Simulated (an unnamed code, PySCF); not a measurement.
# How long does CCSD(T) take for C6H8?

C6H8 (SMILES C#CC1(C)CC1) has 14 atoms, and is taken here as neutral and with spin multiplicity 1. A run at the CCSD(T)/def2-SVP level (124 basis functions) took 35 s in the unnamed code, on 2 threads of an AMD EPYC (Zen 3).

Neighbour distances: C–C 1.20 to 1.51 Å, C–H 1.05 to 1.09 Å. NMR calculations with field gradients, computed with PySCF 2.14.0 (with in-house routines). Settings: density fitting. Hardware for each run: 1 thread of an Arm Neoverse V2.

| Method | Basis | Mean C shielding (ppm) | Mean H shielding (ppm) | HOMO–LUMO gap (eV) |
| --- | --- | --- | --- | --- |
| PBE | aug-pcSseg-1 (228 functions) | 142.3 | 30.57 | 5.56 |
| PBE0 | pcSseg-1 (142 functions) | 147.5 | 30.72 | 8.50 |

Another geometry was used too. Neighbour distances: C–C 1.22 to 1.52 Å, C–H 1.07 to 1.10 Å. Single points, computed with the unnamed code. Each one ran with 2 threads of an AMD EPYC (Zen 3).

| Method | Basis | Energy (hartree) | Correlation energy (hartree) | Wall time | Notes |
| --- | --- | --- | --- | --- | --- |
| MP2 | def2-TZVPP (298 functions) | −232.83389 | −0.98187 | 20 s | 6 frozen orbitals |
| CCSD(T) | def2-SVP (124 functions) | −232.49760 | −0.89724 | 35 s | 6 frozen orbitals |

No ratio is drawn from the two times, since the runs differ in settings.

Neighbour distances: C–C 1.20 to 1.51 Å, C–H 1.05 to 1.09 Å. Single point, computed with the unnamed code. Settings: def2-SVP (124 functions); no search from other starts. r²SCAN-D4 took 3.6 s on 2 threads of an AMD EPYC (Zen 3). Result: energy −233.03463 hartree, HOMO–LUMO gap 6.84 eV.

The CCSD(T)/def2-SVP run was launched with `dft run input.yaml --threads 2 --pin off --max-ram 5220MiB --events-out events.jsonl --progress --plain --runs-dir runs`.

Times are wall-clock times, each measured once on a host shared with other jobs, which makes it rough. The times of the unnamed code are those of a development build of December 2026. Unless noted, its times include a search for a lower state from other starts. Results belong to these settings; their convergence is not shown here.
